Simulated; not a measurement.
# The cost of calculations on Li3

Li3 has 3 atoms, and is taken here with a charge of −1 and with spin multiplicity 3, which need not be its ground state. A run at the PBE0/def2-TZVPD level (51 basis functions) finished in 0.50 s, on 4 threads of an Arm Neoverse V1. Every run below took under ten seconds.

Neighbour distances: Li–Li 2.80 to 2.81 Å. Single points, computed with an electronic-structure code. Settings: def2-TZVPD (51 functions); unrestricted; no search from other starts. Each one ran with 4 threads of an Arm Neoverse V1.

| Method | Energy (hartree) | Wall time | Notes |
| --- | --- | --- | --- |
| PBE | −22.46596 | 0.40 s | started from an earlier run |
| r²SCAN | −22.51600 | 1.1 s | started from an earlier run |
| PBE0 | −22.47784 | 0.50 s |  |

No ratio to PBE is drawn for r²SCAN or PBE0, because of different settings or a start from an earlier run. The highest filled level lies above zero in at least one run, where the extra charge is then held only by the finite basis.

The PBE0 run was launched with `dft run in.yaml --threads 4 --pin off --events-out ev --progress --plain --max-ram 3916MiB`.

Each time is the wall time of a single run on a host shared with other jobs, which makes it rough. The times of the program are those of a development build of December 2026. The results hold for the settings shown, and need not be converged.
